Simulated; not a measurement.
# How long does r²SCAN take for CH3ClSi3?

CH3ClSi3 has 8 atoms, and is taken here as neutral and with spin multiplicity 1. A run at the r²SCAN-D4/def2-SVP level (101 basis functions) finished in 2.1 s, on 2 threads of an Arm Neoverse V1.

Neighbour distances: Si–Cl 2.27 Å, Si–C 1.80 to 1.88 Å, Si–H 1.47 to 1.48 Å. Single points, computed with an electronic-structure code. Each run used 2 threads of an Arm Neoverse V1.
- r²SCAN-D4 (def2-SVP, 101 functions; no search from other starts): 2.1 s; energy −1367.97053 hartree
- HF (STO-3G, 44 functions): 0.20 s; energy −1350.48988 hartree

No ratio is drawn from the two times, since the runs differ in settings.

The r²SCAN-D4/def2-SVP run was launched with `dft run input.yaml --threads 2 --pin off --max-ram 4350MiB --events-out events.jsonl --progress --plain --runs-dir runs`.

Times are wall-clock times, each measured once on a host shared with other jobs, which makes it rough. The program was a development build of December 2026, and later builds may differ in speed. Unless noted, its times include a search for a lower state from other starts. Results belong to these settings; their convergence is not shown here.
